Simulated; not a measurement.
# C2OS2: results and run times by method

C2OS2 (SMILES S=C=C1OS1) has 5 atoms, and is taken here as neutral and with spin multiplicity 1. A run at the r²SCAN-D4/def2-SVP level (78 basis functions) took 3.9 s, on 1 thread of an Intel Xeon at 2.5 GHz (Skylake/Cascade Lake). Every run below took under ten seconds.

Neighbour distances: S–O 1.71 Å, C–S 1.56 to 1.75 Å, C–O 1.35 Å, C–C 1.28 Å. Single points, run with an electronic-structure code. Hardware for each run: 1 thread of an Intel Xeon at 2.5 GHz (Skylake/Cascade Lake).

| Method | Basis | Energy (hartree) | Wall time | Notes |
| --- | --- | --- | --- | --- |
| r²SCAN-D4 | def2-SVP (78 functions) | −947.16701 | 3.9 s | no search from other starts |
| HF | STO-3G (33 functions) | −934.82849 | 0.79 s |  |

No cost ratio is given, since the runs differ in settings.

The r²SCAN-D4/def2-SVP run was launched with `dft run input.yaml --threads 1 --pin off --max-ram 2610MiB --events-out events.jsonl --progress --plain --runs-dir runs`.

Times are wall-clock times, each measured once on a shared host, where other jobs can slow it. The program was a development build of December 2026, and later builds may differ in speed. Unless noted, its times include a search for a lower state from other starts. Results belong to these settings; their convergence is not shown here.
